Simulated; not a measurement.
Timings for CB4: PBE, PBE0 and more

CB4 has 5 atoms, and is taken here as neutral and with spin multiplicity 3, which need not be its ground state. A run at the PBE0-D4/def2-TZVP level (155 basis functions) finished in 6.0 s, on 4 threads of an Arm Neoverse V2. Every run below took under a minute.

Neighbour distances: B–C 1.47 to 1.74 Å, B–B 1.59 to 1.60 Å. Single points, run with an electronic-structure code. Settings: def2-TZVP (155 functions); unrestricted; no search from other starts. Each run used 4 threads of an Arm Neoverse V2.

Method     Energy (hartree)  Wall time  Notes
PBE-D4     −137.04358        2.6 s      started from an earlier run
r²SCAN-D4  −137.16246        11 s       started from an earlier run
PBE0-D4    −137.05460        6.0 s

No ratio to PBE-D4 is drawn for r²SCAN-D4 or PBE0-D4, because of different settings or a start from an earlier run. ⟨S²⟩ of the unrestricted determinant reaches 2.23, against 2.00 for a pure spin state.

The PBE0-D4 run was launched with:
    dft run in.yaml --threads 4 --pin off --events-out ev --progress --plain --max-ram 3916MiB

Times are wall-clock times, each measured once on a shared host, where other jobs can slow it. The program was a development build of December 2026, and later builds may differ in speed. Results belong to these settings; their convergence is not shown here.
